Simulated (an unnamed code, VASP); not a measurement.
# GaAsSe3 at 2 levels of theory: results, times and hardware

The system is a crystal of composition GaAsSe3. A relaxation of cell and atoms at the r²SCAN+rVV10 level (10 atoms, 6×6×2 k mesh) needed 79 s in the unnamed code, on 4 threads of an Intel Xeon 6975P-C (Granite Rapids).

Starting cell: 10 atoms, space group Cmcm, edges of 6.154, 6.154 and 9.815 Å, angles of 90°, 90° and 145.8°, 20.87 Å³ per atom. Relaxation of cell and atoms, computed with the unnamed code. Settings: plane waves to 500 eV with PAW; a 6×6×2 k mesh; no spin polarisation. r²SCAN+rVV10 took 79 s on 4 threads of an Intel Xeon 6975P-C (Granite Rapids). Result: relaxed volume 21.26 Å³/atom, no gap.

The cell is the same as at the start above. Single point with forces and stress, computed with VASP 6.6.1. Settings: plane waves to 500 eV with PAW (As, Ga_d, Se); a 6×6×2 k mesh; no spin polarisation; PBEsol with 1 MPI rank on an AMD EPYC (Zen 5). Result: no gap, pressure 0.2 GPa, largest force 0.009 eV/Å.

The r²SCAN+rVV10 run was launched with `dft run input.yaml --threads 4 --pin off --max-ram 4608MiB --backend cpu --events-out ev --progress --plain --runs-dir out`.

Times are wall-clock times, each measured once on a host shared with other jobs, which makes it rough. The unnamed code was a development build of December 2026, and later builds may differ in speed. Results belong to these settings; their convergence is not shown here.
